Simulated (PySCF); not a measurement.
# Timings for C6H7FN: r²SCAN and ωB97X

C6H7FN (SMILES [NH2+]=C1C=CC=C(F)C1) has 15 atoms, and is taken here with a charge of +1 and with spin multiplicity 1. A run at the ωB97X-D3(BJ)/def2-TZVP level (290 basis functions) needed 19 s in PySCF, on 1 thread of an Intel Xeon 6975P-C (Granite Rapids). Every run below took under a minute.

Neighbour distances include: C–F 1.30 Å, C–N 1.32 Å, C–C 1.35 to 1.49 Å, N–H 1.01 to 1.02 Å. Single points, computed with PySCF 2.14.0 (with in-house routines). Settings: density fitting. Each run used 1 thread of an Intel Xeon 6975P-C (Granite Rapids).
- r²SCAN-D3(BJ) (ma-def2-SVP, 179 functions): 23 s; energy −386.70399 hartree, HOMO–LUMO gap 2.75 eV
- ωB97X-D3(BJ) (def2-TZVP, 290 functions; continuum solvent, chloroform): 19 s; energy −387.54019 hartree, HOMO–LUMO gap 8.46 eV

No cost ratio is given, since the runs differ in settings.

Times are wall-clock times, each measured once on a host shared with other jobs, which makes it rough. Results belong to these settings; their convergence is not shown here.
